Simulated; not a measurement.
# How long does HSE06 take for NaInO2?

The system is a crystal of composition NaInO2. A run at the HSE06 level (4 atoms, 6×6×4 k mesh) took 84 s, on 4 threads of an AMD EPYC 7R43 (Zen 3).

Cell: 4 atoms, space group Cmmm, edges of 3.275, 3.275 and 4.310 Å, angles of 90°, 90° and 87.6°, 11.55 Å³ per atom. Single points with forces, stress and bands on a path, run with an electronic-structure code. Settings: no spin polarisation. Each run used 4 threads of an AMD EPYC 7R43 (Zen 3).
- PBE (plane waves to 420 eV with PAW; 8×8×6 mesh; also fields on a grid): 2.8 s; no gap, pressure 6.6 GPa
- r²SCAN (plane waves to 500 eV with PAW; 8×8×6 mesh): 6.9 s; gap 0.17 eV, pressure 0.4 GPa
- HSE06 (plane waves to 420 eV with PAW; 6×6×4 mesh): 84 s; gap 1.08 eV, pressure −0.1 GPa

No ratio to PBE is drawn for r²SCAN or HSE06, since the runs differ in settings.

The HSE06 run was launched with `dft run input.yaml --threads 4 --pin off --max-ram 3686MiB --backend cpu --events-out ev --progress --plain --runs-dir out`.

Times are wall-clock times, each measured once on a shared host, where other jobs can slow it. The program was a development build of December 2026, and later builds may differ in speed. Gaps are read on the k mesh, which can miss the band edges. Results belong to these settings; their convergence is not shown here.
